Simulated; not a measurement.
# What PBE and r²SCAN cost for Ti2PdS2

The system is a crystal of composition Ti2PdS2. A run at the r²SCAN level (5 atoms, 10×10×4 k mesh) finished in 17 s, on 1 thread of an Intel Xeon Platinum 8488C (Sapphire Rapids). Every run below took under a minute.

Cell: 5 atoms, space group P4/mmm, edges of 3.204, 3.204 and 9.349 Å, angles of 90°, 19.19 Å³ per atom. Single points with forces and stress, computed with an electronic-structure code. Settings: a 10×10×4 k mesh; no spin polarisation. Each run used 1 thread of an Intel Xeon Platinum 8488C (Sapphire Rapids).

| Method | Basis | Gap (eV) | Pressure (GPa) | Largest force (eV/Å) | Wall time | Notes |
| --- | --- | --- | --- | --- | --- | --- |
| PBE | PAW, 420 eV | none | 0.0 | 0.001 | 46 s | also bands on a path, DOS, Bader charges, populations and fields on a grid |
| r²SCAN | PAW, 500 eV | none | −1.4 | 0.084 | 17 s |  |

No cost ratio is given, since the runs differ in settings.

The r²SCAN run was launched with `dft run input.yaml --threads 1 --pin off --max-ram 2560MiB --backend cpu --events-out ev --progress --plain --runs-dir out`.

Each time is the wall time of a single run on a shared host, where other jobs can slow it. The program was a development build of December 2026, and later builds may differ in speed. The results hold for the settings shown, and need not be converged.
